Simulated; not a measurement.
# What B97M-V and MP2 cost for C3H5F3O

C3H5F3O has 12 atoms, and is taken here with a charge of −1 and with spin multiplicity 2. A run at the MP2/aug-cc-pVDZ level (206 basis functions) finished in 49 s, on 4 threads of an Arm Neoverse V1. Every run below took under a minute.

Neighbour distances: C–F 1.34 to 1.38 Å, C–O 1.36 to 1.42 Å, C–C 1.50 Å, C–H 1.09 to 1.10 Å. Single points with forces, computed with an electronic-structure code. Settings: unrestricted. Hardware for each run: 4 threads of an Arm Neoverse V1.
- B97M-V (cc-pVTZ-DK, 280 functions; no search from other starts; density fitting; scalar-relativistic): 14 s; energy −492.39112 hartree
- MP2 (aug-cc-pVDZ, 206 functions; 7 frozen orbitals): 49 s; energy −490.95782 hartree, correlation energy −1.23416 hartree

No cost ratio is given, since the runs differ in settings.

The MP2/aug-cc-pVDZ run was launched with `dft run in.yaml --threads 4 --pin off --events-out ev --progress --plain --max-ram 11315MiB`.

Times are wall-clock times, each measured once on a host shared with other jobs, which makes it rough. The program was a development build of December 2026, and later builds may differ in speed. Unless noted, its times include a search for a lower state from other starts. Results belong to these settings; their convergence is not shown here.
